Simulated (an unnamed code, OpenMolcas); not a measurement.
# What BLYP and CCSD(T) cost for C6N4

C6N4 (SMILES N#CC(C#N)=C(C#N)C#N) has 10 atoms, and is taken here as neutral and with spin multiplicity 1. A run at the CCSD(T)/def2-TZVPP level (310 basis functions) took 7.0 s in the unnamed code, on one NVIDIA H100 GPU and 2 threads of an AMD EPYC 7R13 (Zen 3). Every run below took under a minute.

Neighbour distances: C–N 1.15 Å, C–C 1.36 to 1.42 Å. Single points, computed with the unnamed code. Hardware for each run: one NVIDIA H100 GPU and 2 threads of an AMD EPYC 7R13 (Zen 3).

| Method | Basis | Energy (hartree) | Correlation energy (hartree) | HOMO–LUMO gap (eV) | Wall time | Notes |
| --- | --- | --- | --- | --- | --- | --- |
| BLYP-D4 | def2-TZVPP (310 functions) | −447.63187 | – | 2.85 | 2.2 s |  |
| revPBE-D4 | def2-TZVPP (310 functions) | −447.62001 | – | 2.86 | 2.2 s |  |
| B97M-V | def2-TZVPP (310 functions) | −447.67186 | – | 3.14 | 3.6 s |  |
| r²SCAN-D4 | def2-TZVPP (310 functions) | −447.44164 | – | 3.06 | 3.0 s | also forces |
| HSE06-D4 | def2-TZVPP (310 functions) | −447.14196 | – | 3.86 | 2.9 s |  |
| PBE0-D4 | def2-TZVPP (310 functions) | −447.16439 | – | 4.61 | 2.6 s |  |
| r²SCAN0-D4 | def2-TZVPP (310 functions) | −447.36007 | – | 4.74 | 2.4 s |  |
| B2PLYP | def2-TZVPP (310 functions) | −447.36149 | – | – | 3.5 s | 10 frozen orbitals |
| MP2 | def2-QZVPP (570 functions) | −446.82534 | −1.73857 | – | 6.0 s | 10 frozen orbitals |
| RPA@PBE | def2-TZVPP (310 functions) | −447.42552 | −2.45204 | – | 4.4 s | 10 frozen orbitals |
| CCSD(T) | def2-TZVPP (310 functions) | −446.78511 | −1.71486 | – | 7.0 s | 10 frozen orbitals |

No ratio to BLYP-D4/def2-TZVPP is drawn for the higher levels, because of different settings or a GPU on a shared host.

Another geometry was used too. Neighbour distances: C–N 1.14 Å, C–C 1.36 to 1.42 Å. Single points, run with OpenMolcas 26.06.

| Method | Basis | Energy (hartree) | Correlation energy (hartree) | HOMO–LUMO gap (eV) | Notes |
| --- | --- | --- | --- | --- | --- |
| HCTH407 | ANO-RCC-VDZ (90 functions) | −447.59840 | – | 3.05 | DKH2 |
| MP2 | 3-21G (90 functions) | −443.41626 | −0.98811 | – | 10 frozen orbitals |

The CCSD(T)/def2-TZVPP run was launched with `dft run in.yaml --threads 2 --pin off --events-out ev --progress --plain --max-ram 22528MiB --backend cuda --devices 0, --max-vram 18GiB`.

Times are wall-clock times, each measured once on a shared host, where other jobs can slow it. Other jobs may have used the GPU too. The unnamed code was a development build of December 2026, and later builds may differ in speed. Unless noted, its times include a search for a lower state from other starts. Results belong to these settings; their convergence is not shown here.
